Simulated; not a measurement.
# What PBE and PBE0 cost for Li4H3

Li4H3 has 7 atoms, and is taken here with a charge of −1 and with spin multiplicity 3, which need not be its ground state. A run at the PBE0-D4/def2-TZVPD level (95 basis functions) took 2.2 s, on 4 threads of an Arm Neoverse V2. Every run below took under ten seconds.

Neighbour distances: Li–Li 2.49 to 2.73 Å, Li–H 1.82 to 1.83 Å. Single points, run with an electronic-structure code. Settings: def2-TZVPD (95 functions); unrestricted; no search from other starts. Each one ran with 4 threads of an Arm Neoverse V2.
- PBE-D4 (started from an earlier run): 2.2 s; energy −31.80076 hartree
- r²SCAN-D4 (started from an earlier run): 4.1 s; energy −31.87278 hartree
- PBE0-D4: 2.2 s; energy −31.81956 hartree

No ratio to PBE-D4 is drawn for r²SCAN-D4 or PBE0-D4, because of different settings or a start from an earlier run. The highest filled level lies above zero in at least one run, where the extra charge is then held only by the finite basis.

The PBE0-D4 run was launched with `dft run in.yaml --threads 4 --pin off --events-out ev --progress --plain --max-ram 3916MiB`.

Times are wall-clock times, each measured once on a host shared with other jobs, which makes it rough. The times of the program are those of a development build of December 2026. The results hold for the settings shown, and need not be converged.
